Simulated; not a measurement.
# How long does HSE06 take for LaScO3?

The system is a crystal of composition LaScO3. A run at the HSE06 level (10 atoms, 4×4×2 k mesh) finished in 50 s, on one NVIDIA H100 GPU and 2 threads of an AMD EPYC 7R13 (Zen 3). Every run below took under five minutes.

Cell: 10 atoms, space group P2/m, edges of 5.974, 3.738 and 6.329 Å, angles of 90°, 86.9° and 90°, 14.11 Å³ per atom. Single points with forces, stress and bands on a path, computed with an electronic-structure code. Settings: no spin polarisation.

| Method | Basis | k mesh | Gap (eV) | Pressure (GPa) | Largest force (eV/Å) | Wall time | Hardware |
| --- | --- | --- | --- | --- | --- | --- | --- |
| PBE | PAW, 420 eV | 4×8×4 | 2.82 | 2.0 | 0.093 | 16 s | 2 threads, AMD EPYC 7R13 (Zen 3) |
| r²SCAN | PAW, 500 eV | 4×8×4 | 3.18 | 0.0 | 0.006 | 22 s | 2 threads, AMD EPYC 7R13 (Zen 3) |
| HSE06 | PAW, 420 eV | 4×4×2 | 4.28 | −1.1 | 0.151 | 50 s | 1 × NVIDIA H100 + 2 threads, AMD EPYC 7R13 (Zen 3) |
| PBE0 | PAW, 420 eV | 4×4×2 | 5.02 | −1.0 | 0.147 | 47 s | 1 × NVIDIA H100 + 2 threads, AMD EPYC 7R13 (Zen 3) |

No ratio to PBE is drawn for r²SCAN, HSE06 or PBE0, since the runs differ in hardware or settings.

Starting cell: 10 atoms, space group P2/m, edges of 6.051, 3.758 and 6.335 Å, angles of 90°, 86.6° and 90°, 14.38 Å³ per atom. Relaxation of cell and atoms, computed with an electronic-structure code. Further output: fields on a grid. Settings: plane waves to 500 eV with PAW; a 4×6×4 k mesh; no spin polarisation. r²SCAN took 1.8 min on 2 threads of an AMD EPYC 7R13 (Zen 3). Result: relaxed volume 14.11 Å³/atom, gap 3.18 eV.

The r²SCAN (relaxation) run was launched with `dft run input.yaml --threads 2 --pin off --max-ram 29491MiB --backend cpu --events-out ev --progress --plain --runs-dir out`.

Times are wall-clock times, each measured once on a shared host, where other jobs can slow it. Other jobs may have used the GPU too. The program was a development build of December 2026, and later builds may differ in speed. Gaps are read on the k mesh, which can miss the band edges. Results belong to these settings; their convergence is not shown here.
